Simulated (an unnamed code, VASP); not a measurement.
# The cost of calculations on CuCO3

The system is a crystal of composition CuCO3. A run at the r²SCAN level (5 atoms, 4×4×6 k mesh) took 7.9 min in VASP, with 1 MPI rank on an AMD EPYC 7R13 (Zen 3).

Cell: 5 atoms, space group Cm, edges of 4.641, 4.641 and 3.092 Å, angles of 97.7°, 97.7° and 62.6°, 11.68 Å³ per atom. Single points with forces, stress and populations, computed with VASP 6.6.1. Settings: a 4×4×6 k mesh; spin-polarised.

| Method | Basis | Gap (eV) | Pressure (GPa) | Largest force (eV/Å) | Net moment (μB) | Wall time | Hardware |
| --- | --- | --- | --- | --- | --- | --- | --- |
| PBE | PAW (C, Cu, O), 600 eV | none | 0.7 | 0.079 | 0.88 | 2.9 min | 1 MPI rank, Intel Xeon Platinum 8488C (Sapphire Rapids) |
| r²SCAN | PAW (C, Cu, O), 660 eV | 0.59 | −4.6 | 0.458 | 1.00 | 7.9 min | 1 MPI rank, AMD EPYC 7R13 (Zen 3) |

No ratio is drawn from the two times, since the runs differ in hardware and settings. The time of r²SCAN includes a first step with PBE, which took 2.0 min. A busy host probably lengthened the runs of PBE and r²SCAN.

The starting cell is the same as above. Relaxation of cell and atoms, run with the unnamed code. Further output: populations. Settings: plane waves to 500 eV with PAW; a 6×6×6 k mesh; spin-polarised; r²SCAN. Result: relaxed volume 11.36 Å³/atom, gap 0.81 eV, net moment 1.00 μB.

Each step of the r²SCAN (VASP) run was launched with `mpirun -np 1 vasp_std > vasp.out`.

Times are wall-clock times, each measured once on a host shared with other jobs, which makes it rough. The unnamed code was a development build of December 2026. Gaps are read on the k mesh, which can miss the band edges. Some runs may not have reached the lowest state. Results belong to these settings; their convergence is not shown here.
